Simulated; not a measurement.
BSi2H7O at 11 levels of theory: results, times and hardware

BSi2H7O (SMILES B[SiH2][SiH2]O) has 11 atoms, and is taken here as neutral and with spin multiplicity 1. A run at the CCSD(T)/def2-TZVPP level (244 basis functions) finished in 10 min, on 2 threads of an Arm Neoverse V1.

Neighbour distances include: Si–Si 2.36 Å, Si–O 1.65 Å, B–Si 1.99 Å, Si–H 1.48 to 1.49 Å. Single points, run with an electronic-structure code. Each run used 2 threads of an Arm Neoverse V1.

Method      Basis                       Energy (hartree)  Correlation energy (hartree)  HOMO–LUMO gap (eV)  Dipole (D)  Wall time  Notes
BLYP-D4     def2-TZVPP (244 functions)  −683.29884        –                             3.11                –           3.6 s
revPBE-D4   def2-TZVPP (244 functions)  −683.19252        –                             3.13                –           3.1 s
B97M-V      def2-TZVPP (244 functions)  −683.16772        –                             3.56                –           17 s
r²SCAN-D4   def2-TZVPP (244 functions)  −683.21620        –                             3.59                1.15        8.5 s      also forces
HSE06-D4    def2-TZVPP (244 functions)  −682.94532        –                             4.32                –           5.5 s
PBE0-D4     def2-TZVPP (244 functions)  −682.96498        –                             5.09                –           6.0 s
r²SCAN0-D4  def2-TZVPP (244 functions)  −683.19793        –                             5.42                –           8.0 s
B2PLYP      def2-TZVPP (244 functions)  −683.00227        –                             –                   –           8.5 s      12 frozen orbitals
MP2         def2-QZVPP (464 functions)  −682.21752        −0.63610                      –                   –           41 s       12 frozen orbitals
RPA@PBE     def2-TZVPP (244 functions)  −682.57232        −1.07233                      –                   –           11 s       12 frozen orbitals
CCSD(T)     def2-TZVPP (244 functions)  −682.22954        −0.67125                      –                   –           10 min     12 frozen orbitals

On like hardware and at like settings, B2PLYP/def2-TZVPP took about 2.4 times as long as BLYP-D4/def2-TZVPP, RPA@PBE/def2-TZVPP about 2.9 times and CCSD(T)/def2-TZVPP about 170 times. No ratio to BLYP-D4/def2-TZVPP is drawn for r²SCAN-D4/def2-TZVPP or MP2/def2-QZVPP, since the runs differ in settings.

The CCSD(T)/def2-TZVPP run was launched with:
    dft run in.yaml --threads 2 --pin off --events-out ev --progress --plain --max-ram 4352MiB

Times are wall-clock times, each measured once on a shared host, where other jobs can slow it. The program was a development build of December 2026, and later builds may differ in speed. Unless noted, its times include a search for a lower state from other starts. Results belong to these settings; their convergence is not shown here.
